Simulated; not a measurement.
Timings for C4H8O3Si: r²SCAN, CCSD(T) and more

C4H8O3Si (SMILES O=C(O)C1C[SiH](O)C1) has 16 atoms, and is taken here as neutral and with spin multiplicity 1. A run at the CCSD(T)/def2-SVP level (156 basis functions) needed 14 s, on 4 threads of an AMD EPYC 9R45 (Zen 5). Every run below took under a minute.

Neighbour distances include: Si–O 1.67 Å, Si–C 1.90 Å, C–O 1.21 to 1.34 Å, C–C 1.50 to 1.56 Å. Single points, computed with an electronic-structure code. Each run used 4 threads of an AMD EPYC 9R45 (Zen 5).

Method   Basis                       Energy (hartree)  Correlation energy (hartree)  Wall time  Notes
MP2      def2-TZVPP (371 functions)  −671.36368        −1.48519                      4.5 s      12 frozen orbitals
CCSD(T)  def2-SVP (156 functions)    −670.60012        −1.28116                      14 s       12 frozen orbitals

No ratio is drawn from the two times, since the runs differ in settings.

Another geometry was used too. Neighbour distances include: Si–O 1.63 Å, Si–C 1.91 Å, C–O 1.20 to 1.34 Å, C–C 1.50 to 1.55 Å. Single point, computed with an electronic-structure code. Settings: def2-SVP (156 functions); no search from other starts. r²SCAN-D4 took 0.74 s on 4 threads of an AMD EPYC 9R45 (Zen 5). Result: energy −671.84595 hartree.

The CCSD(T)/def2-SVP run was launched with:
    dft run input.yaml --threads 4 --pin off --max-ram 7830MiB --events-out events.jsonl --progress --plain --runs-dir runs

Times are wall-clock times, each measured once on a host shared with other jobs, which makes it rough. The times of the program are those of a development build of December 2026. Unless noted, its times include a search for a lower state from other starts. Results belong to these settings; their convergence is not shown here.
